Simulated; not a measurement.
# What HF and r²SCAN cost for CH6BFSn

CH6BFSn has 10 atoms, and is taken here as neutral and with spin multiplicity 1. A run at the r²SCAN-D4/def2-SVP level (98 basis functions) needed 0.76 s, on 2 threads of an Intel Xeon 6975P-C (Granite Rapids). Every run below took under ten seconds.

Neighbour distances include: Sn–F 2.07 Å, B–C 1.56 Å, Sn–H 1.98 Å, C–H 1.09 to 1.10 Å. No bond of normal length joins CH5B and SnHF, which come within 2.71 Å. Single points, run with an electronic-structure code. Each run used 2 threads of an Intel Xeon 6975P-C (Granite Rapids).

| Method | Basis | Energy (hartree) | HOMO–LUMO gap (eV) | Wall time | Notes |
| --- | --- | --- | --- | --- | --- |
| r²SCAN-D4 | def2-SVP (98 functions) | −380.53639 | 2.63 | 0.76 s | no search from other starts; core potential |
| HF | STO-3G (48 functions) | −6126.49504 | – | 0.26 s |  |

No ratio is drawn from the two times, since the runs differ in settings.

The r²SCAN-D4/def2-SVP run was launched with `dft run input.yaml --threads 2 --pin off --max-ram 4350MiB --events-out events.jsonl --progress --plain --runs-dir runs`.

Each time is the wall time of a single run on a shared host, where other jobs can slow it. The program was a development build of December 2026, and later builds may differ in speed. Unless noted, its times include a search for a lower state from other starts. Results belong to these settings; their convergence is not shown here.
